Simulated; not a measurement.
# The cost of calculations on CH7Si2

CH7Si2 (SMILES C[SiH2][SiH2]) has 10 atoms, and is taken here as neutral and with spin multiplicity 4, which need not be its ground state. A run at the PBE0/def2-TZVPD level (186 basis functions) needed 6.3 s, on 2 threads of an Intel Xeon 6975P-C (Granite Rapids). Every run below took under ten seconds.

Neighbour distances: Si–Si 2.33 Å, Si–C 1.88 Å, Si–H 1.50 Å, C–H 1.10 Å. Single point, run with an electronic-structure code. Settings: def2-TZVPD (186 functions); unrestricted. PBE0 took 6.3 s on 2 threads of an Intel Xeon 6975P-C (Granite Rapids). Result: energy −620.76889 hartree.

Another geometry was used too. Neighbour distances: Si–Si 2.30 Å, Si–C 1.88 Å, Si–H 1.42 to 1.59 Å, C–H 1.06 to 1.10 Å. The geometry need not be a minimum. Single point with forces, run with an electronic-structure code. Settings: def2-TZVP (147 functions); unrestricted; no search from other starts. B97 took 4.3 s on 4 threads of an Arm Neoverse V1. Result: energy −620.96678 hartree, dipole 0.89 D.

The PBE0/def2-TZVPD run was launched with `dft run input.yaml --threads 2 --pin off --max-ram 4350MiB --events-out events.jsonl --progress --plain --runs-dir runs`.

Each time is the wall time of a single run on a shared host, where other jobs can slow it. The times of the program are those of a development build of December 2026. Unless noted, its times include a search for a lower state from other starts. Results belong to these settings; their convergence is not shown here.
